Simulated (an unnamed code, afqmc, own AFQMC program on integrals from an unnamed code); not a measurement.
# Si4NH9Cl: results and run times by method

Si4NH9Cl has 15 atoms, and is taken here as neutral and with spin multiplicity 2. A run at the CCSD(T)/def2-TZVPP level (367 basis functions) needed 68 s in the unnamed code, on one NVIDIA H100 GPU and 1 thread of an AMD EPYC 7R13 (Zen 3).

Neighbour distances: Si–Cl 2.08 Å, Si–Si 2.35 Å, Si–N 1.74 to 1.78 Å, Si–H 1.49 to 1.50 Å. Single points, computed with the unnamed code. Settings: unrestricted. Hardware for each run: one NVIDIA H100 GPU and 1 thread of an AMD EPYC 7R13 (Zen 3).

| Method | Basis | Energy (hartree) | Correlation energy (hartree) | Wall time | Notes |
| --- | --- | --- | --- | --- | --- |
| PBE | def2-TZVP (270 functions) | −1677.59877 | – | 3.1 s |  |
| r²SCAN | def2-TZVP (270 functions) | −1678.30722 | – | 3.9 s |  |
| B3LYP | def2-TZVP (270 functions) | −1678.57579 | – | 3.1 s |  |
| PBE0 | def2-TZVP (270 functions) | −1677.76282 | – | 3.8 s |  |
| ωB97M-V | def2-TZVP (270 functions) | −1678.32607 | – | 7.0 s |  |
| B2PLYP | def2-TZVP (270 functions) | −1677.80029 | – | 3.5 s | 26 frozen orbitals |
| MP2 | def2-QZVPP (677 functions) | −1676.08380 | −0.94524 | 8.0 s | 26 frozen orbitals |
| CCSD(T) | def2-TZVPP (367 functions) | −1676.09046 | −1.00386 | 68 s | 26 frozen orbitals |

No ratio to PBE/def2-TZVP is drawn for the higher levels, because of different settings or searches for a lower state.

The geometry is the same as above. Single point, computed with afqmc (an in-house AFQMC program). Settings: def2-SVP (149 functions); unrestricted; 37 correlated electrons; integrals made beforehand. AFQMC/CISD (phaseless, with the CISD trial state; statistical error 0.52 millihartree) result: energy −1675.23903 hartree.

The CCSD(T)/def2-TZVPP run was launched with `dft run in.yaml --threads 1 --pin off --events-out ev --progress --plain --max-ram 16896MiB --backend cuda --devices 0, --max-vram 18GiB`.

Times are wall-clock times, each measured once on a shared host, where other jobs can slow it. Other jobs may have used the GPU too. The unnamed code was a development build of December 2026, and later builds may differ in speed. Unless noted, its times include a search for a lower state from other starts. Results belong to these settings; their convergence is not shown here.
